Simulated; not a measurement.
# How long does HSE06 take for Ge63Si?

The system is a supercell of composition Ge63Si with a charge of +1 per cell. A run at the HSE06 level (64 atoms, 1×1×1 shifted k mesh) took 2.5 min, on one NVIDIA GB300 GPU and 8 threads of an Arm Neoverse V2. Every run below took under five minutes.

Cell: 64 atoms, edges of 11.351 Å, angles of 90°, 22.85 Å³ per atom. Single point with forces, populations and analysis of states, run with an electronic-structure code. Settings: plane waves to 420 eV with PAW; a 1×1×1 shifted k mesh; spin-polarised; symmetry off. HSE06 took 2.5 min on one NVIDIA GB300 GPU and 8 threads of an Arm Neoverse V2. Result: largest force 0.053 eV/Å.

At one k point in this cell, the results of HSE06 may be off.

Starting cell: 64 atoms, edges of 11.351 Å, angles of 90°, 22.85 Å³ per atom. Its atoms' positions may differ from those above. Relaxation of the atoms, computed with an electronic-structure code. Further output: populations. Settings: plane waves to 420 eV with PAW; a 1×1×1 shifted k mesh; spin-polarised; symmetry off. PBEsol took 9.9 s on one NVIDIA GB300 GPU and 8 threads of an Arm Neoverse V2. Result: no gap, net moment 0.02 μB.

The HSE06 run was launched with `dft run in.yaml --threads 8 --pin off --max-ram 118750MiB --runs-dir r --events-out ev --progress --plain --backend cuda --devices 0,`.

Times are wall-clock times, each measured once on a host shared with other jobs, which makes it rough. Other jobs may have used the GPU too. The times of the program are those of a development build of December 2026. With spin, its times can include a search for a lower state. The 1×1×1 mesh is coarse, and a denser one would cost more. Some runs may not have reached the lowest state. The results hold for the settings shown, and need not be converged.
